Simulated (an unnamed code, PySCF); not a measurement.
# How long does PBE0 take for C4H10B2?

C4H10B2 (SMILES BC(B)CC=C) has 16 atoms, and is taken here as neutral and with spin multiplicity 1. An NMR calculation at the PBE0/pcSseg-1 level (152 basis functions) needed 50 s in PySCF, on 1 thread of an Intel Xeon at 2.5 GHz.

Neighbour distances: C–C 1.32 to 1.54 Å, B–C 1.57 Å, C–H 1.08 to 1.10 Å, B–H 1.17 Å. Single points, run with the unnamed code. Each run used 4 threads of an Arm Neoverse V2.

| Method | Basis | Energy (hartree) | Notes |
| --- | --- | --- | --- |
| r²SCAN-D4 | def2-SVP (134 functions) | −207.76875 | no search from other starts |
| HF | STO-3G (40 functions) | −204.12107 |  |

Another geometry was used too. Neighbour distances: C–C 1.32 to 1.54 Å, B–C 1.57 to 1.58 Å, C–H 1.08 to 1.09 Å, B–H 1.17 Å. NMR calculation with field gradients, computed with PySCF 2.14.0 (with in-house routines). Settings: pcSseg-1 (152 functions); density fitting. PBE0 took 50 s on 1 thread of an Intel Xeon at 2.5 GHz. Result: mean C shielding 89.0 ppm, mean H shielding 25.91 ppm, HOMO–LUMO gap 5.41 eV.

The r²SCAN-D4/def2-SVP run was launched with `dft run input.yaml --threads 4 --pin off --max-ram 7830MiB --events-out events.jsonl --progress --plain --runs-dir runs`.

Times are wall-clock times, each measured once on a shared host, where other jobs can slow it. Results belong to these settings; their convergence is not shown here.
